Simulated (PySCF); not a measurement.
Timings for C9H9: BP86 and BHandHLYP

C9H9 has 18 atoms, and is taken here with a charge of +1 and with spin multiplicity 1. An NMR calculation at the BHandHLYP/pcSseg-1 level (198 basis functions) finished in 31 s in PySCF, on 1 thread of an Arm Neoverse V1. Every run below took under a minute.

Neighbour distances: C–C 1.40 to 1.58 Å, C–H 1.09 Å. NMR calculations, run with PySCF 2.14.0 (with in-house routines). Settings: pcSseg-1 (198 functions); density fitting. Hardware for each run: 1 thread of an Arm Neoverse V1.

Method     Mean C shielding (ppm)  Mean H shielding (ppm)  HOMO–LUMO gap (eV)  Wall time  Notes
BP86       80.3                    25.12                   2.93                49 s
BHandHLYP  84.6                    25.22                   6.24                31 s       continuum solvent, chloroform

No ratio is drawn from the two times, since the runs differ in settings.

Times are wall-clock times, each measured once on a host shared with other jobs, which makes it rough. Results belong to these settings; their convergence is not shown here.
